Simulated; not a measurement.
# SiPH3Se at 3 levels of theory: results, times and hardware

SiPH3Se (SMILES [PH][SiH]=[SeH+]) has 6 atoms, and is taken here with a charge of +1 and with spin multiplicity 2. A run at the CCSD(T)/def2-SVP level (83 basis functions) took 17 s, on 1 thread of an Arm Neoverse V1. Every run below took under a minute.

Neighbour distances include: Si–Se 2.21 Å, Si–P 2.22 Å, Se–H 1.49 Å, P–H 1.43 Å. Single points, run with an electronic-structure code. Settings: unrestricted. Each run used 1 thread of an Arm Neoverse V1.

| Method | Basis | Energy (hartree) | Correlation energy (hartree) | Wall time | Notes |
| --- | --- | --- | --- | --- | --- |
| MP2 | def2-TZVPP (174 functions) | −3031.51277 | −0.49397 | 9.9 s | 19 frozen orbitals |
| CCSD(T) | def2-SVP (83 functions) | −3030.96366 | −0.46798 | 17 s | 19 frozen orbitals |

No ratio is drawn from the two times, since the runs differ in settings.

Another geometry was used too. Neighbour distances include: Si–Se 2.25 Å, Si–P 2.18 Å, Se–H 1.45 Å, P–H 1.42 Å. Single point, run with an electronic-structure code. Settings: def2-SVP (83 functions); unrestricted; no search from other starts. r²SCAN-D4 took 4.8 s on 1 thread of an Arm Neoverse V1. Result: energy −3033.35036 hartree.

The CCSD(T)/def2-SVP run was launched with `dft run input.yaml --threads 1 --pin off --max-ram 2610MiB --events-out events.jsonl --progress --plain --runs-dir runs`.

Times are wall-clock times, each measured once on a shared host, where other jobs can slow it. The times of the program are those of a development build of December 2026. Unless noted, its times include a search for a lower state from other starts. The results hold for the settings shown, and need not be converged.
